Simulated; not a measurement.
# C2H6AlNO: results and run times by method

C2H6AlNO (SMILES [CH3][AlH][C](=N)O) has 11 atoms, and is taken here as neutral and with spin multiplicity 1. A run at the CCSD(T)/def2-TZVPP level (250 basis functions) needed 94 s, on 4 threads of an Intel Xeon Platinum 8488C (Sapphire Rapids). Every run below took under five minutes.

Neighbour distances include: Al–C 1.95 to 1.99 Å, C–O 1.35 Å, C–N 1.27 Å, Al–H 1.58 Å. Single points, run with an electronic-structure code. Each run used 4 threads of an Intel Xeon Platinum 8488C (Sapphire Rapids).

| Method | Basis | Energy (hartree) | Correlation energy (hartree) | HOMO–LUMO gap (eV) | Dipole (D) | Wall time | Notes |
| --- | --- | --- | --- | --- | --- | --- | --- |
| PBE-D4 | def2-TZVPP (250 functions) | −451.93319 | – | 3.39 | 1.55 | 2.3 s | also forces |
| r²SCAN-D4 | def2-TZVPP (250 functions) | −452.17265 | – | 3.88 | 1.59 | 3.6 s | also forces |
| PBE0-D4 | def2-TZVPP (250 functions) | −451.96302 | – | 5.56 | – | 2.6 s |  |
| ωB97M-V | def2-TZVPP (250 functions) | −452.21549 | – | 9.55 | 1.72 | 8.0 s | also forces |
| ωB97X-V | def2-TZVPP (250 functions) | −452.20665 | – | 9.92 | – | 6.0 s |  |
| B2PLYP | def2-TZVPP (250 functions) | −452.03374 | – | – | – | 5.5 s | 9 frozen orbitals |
| MP2 | def2-QZVPP (478 functions) | −451.47595 | −0.91579 | – | – | 27 s | 9 frozen orbitals |
| CCSD(T) | def2-TZVPP (250 functions) | −451.46864 | −0.92539 | – | – | 94 s | 9 frozen orbitals |

On like hardware and at like settings, r²SCAN-D4/def2-TZVPP took about 1.6 times as long as PBE-D4/def2-TZVPP, and ωB97M-V/def2-TZVPP about 3.5 times. No ratio to PBE-D4/def2-TZVPP is drawn for the other higher levels, since the runs differ in settings.

The CCSD(T)/def2-TZVPP run was launched with `dft run in.yaml --threads 4 --pin off --events-out ev --progress --plain --max-ram 10444MiB`.

Times are wall-clock times, each measured once on a host shared with other jobs, which makes it rough. The program was a development build of December 2026, and later builds may differ in speed. Unless noted, its times include a search for a lower state from other starts. Results belong to these settings; their convergence is not shown here.
